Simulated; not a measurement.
# Timings for C4H8GeOSi: r²SCAN, CCSD(T) and more

C4H8GeOSi (SMILES [SiH3]c1co[c]([GeH3])c1) has 15 atoms, and is taken here as neutral and with spin multiplicity 1. A run at the CCSD(T)/def2-SVP level (160 basis functions) needed 25 s, on 2 threads of an Intel Xeon 6975P-C (Granite Rapids). Every run below took under a minute.

Neighbour distances include: Ge–C 1.94 Å, Si–C 1.87 Å, C–O 1.36 to 1.38 Å, C–C 1.38 to 1.45 Å. Single points, run with an electronic-structure code. Each one ran with 2 threads of an Intel Xeon 6975P-C (Granite Rapids).

| Method | Basis | Energy (hartree) | Correlation energy (hartree) | Wall time | Notes |
| --- | --- | --- | --- | --- | --- |
| MP2 | def2-TZVPP (357 functions) | −2596.60140 | −1.25324 | 14 s | 19 frozen orbitals |
| CCSD(T) | def2-SVP (160 functions) | −2595.85427 | −1.13180 | 25 s | 19 frozen orbitals |

No ratio is drawn from the two times, since the runs differ in settings.

Another geometry was used too. Neighbour distances include: Ge–C 1.93 Å, Si–C 1.87 Å, C–O 1.34 to 1.36 Å, C–C 1.36 to 1.42 Å. Single point, computed with an electronic-structure code. Settings: def2-SVP (160 functions); no search from other starts. r²SCAN-D4 took 1.9 s on 2 threads of an Intel Xeon 6975P-C (Granite Rapids). Result: energy −2598.23488 hartree, HOMO–LUMO gap 5.03 eV.

The CCSD(T)/def2-SVP run was launched with `dft run input.yaml --threads 2 --pin off --max-ram 5220MiB --events-out events.jsonl --progress --plain --runs-dir runs`.

Each time is the wall time of a single run on a host shared with other jobs, which makes it rough. The times of the program are those of a development build of December 2026. Unless noted, its times include a search for a lower state from other starts. Results belong to these settings; their convergence is not shown here.
